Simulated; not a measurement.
# What r²SCAN and HSE06 cost for BeGa95N96

The system is a supercell of composition BeGa95N96 with a charge of +1 per cell. A run at the HSE06 level (192 atoms, 1×1×1 shifted k mesh) needed 5.4 min, on one NVIDIA GB300 GPU and 8 threads of an Arm Neoverse V2.

Cell: 192 atoms, edges of 12.731, 16.538 and 10.371 Å, angles of 90°, 11.37 Å³ per atom. Single points with forces, populations and analysis of states, computed with an electronic-structure code. Settings: a 1×1×1 shifted k mesh; no spin polarisation; symmetry off. Hardware for each run: one NVIDIA GB300 GPU and 8 threads of an Arm Neoverse V2.

| Method | Basis | Gap (eV) | Largest force (eV/Å) | Wall time |
| --- | --- | --- | --- | --- |
| r²SCAN | PAW, 500 eV | 0.08 | 0.099 | 19 s |
| HSE06 | PAW, 420 eV | 0.20 | 0.122 | 5.4 min |

No ratio is drawn from the two times, since the runs differ in settings. At one k point in this cell, the results of HSE06 may be off.

The HSE06 run was launched with `dft run in.yaml --threads 8 --pin off --max-ram 118750MiB --runs-dir r --events-out ev --progress --plain --backend cuda --devices 0,`.

Times are wall-clock times, each measured once on a shared host, where other jobs can slow it. Other jobs may have used the GPU too. The program was a development build of December 2026, and later builds may differ in speed. Gaps lie between the cell's highest filled and lowest empty level on the k mesh. The results hold for the settings shown, and need not be converged.
